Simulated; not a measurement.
# What HF and r²SCAN cost for CH2F2Si2

CH2F2Si2 (SMILES C=[Si](F)[Si]F) has 7 atoms, and is taken here as neutral and with spin multiplicity 3, which need not be its ground state. A run at the r²SCAN-D4/def2-SVP level (88 basis functions) finished in 2.1 s, on 1 thread of an AMD EPYC 9R45 (Zen 5). Every run below took under ten seconds.

Neighbour distances: Si–Si 2.23 Å, Si–F 1.63 to 1.67 Å, Si–C 1.81 Å, C–H 1.09 Å. Single points, run with an electronic-structure code. Settings: unrestricted. Each one ran with 1 thread of an AMD EPYC 9R45 (Zen 5).
- r²SCAN-D4 (def2-SVP, 88 functions; no search from other starts): 2.1 s; energy −817.41370 hartree
- HF (STO-3G, 35 functions): 0.28 s; energy −805.72258 hartree

No ratio is drawn from the two times, since the runs differ in settings.

The r²SCAN-D4/def2-SVP run was launched with `dft run input.yaml --threads 1 --pin off --max-ram 2610MiB --events-out events.jsonl --progress --plain --runs-dir runs`.

Each time is the wall time of a single run on a host shared with other jobs, which makes it rough. The program was a development build of December 2026, and later builds may differ in speed. Unless noted, its times include a search for a lower state from other starts. The results hold for the settings shown, and need not be converged.
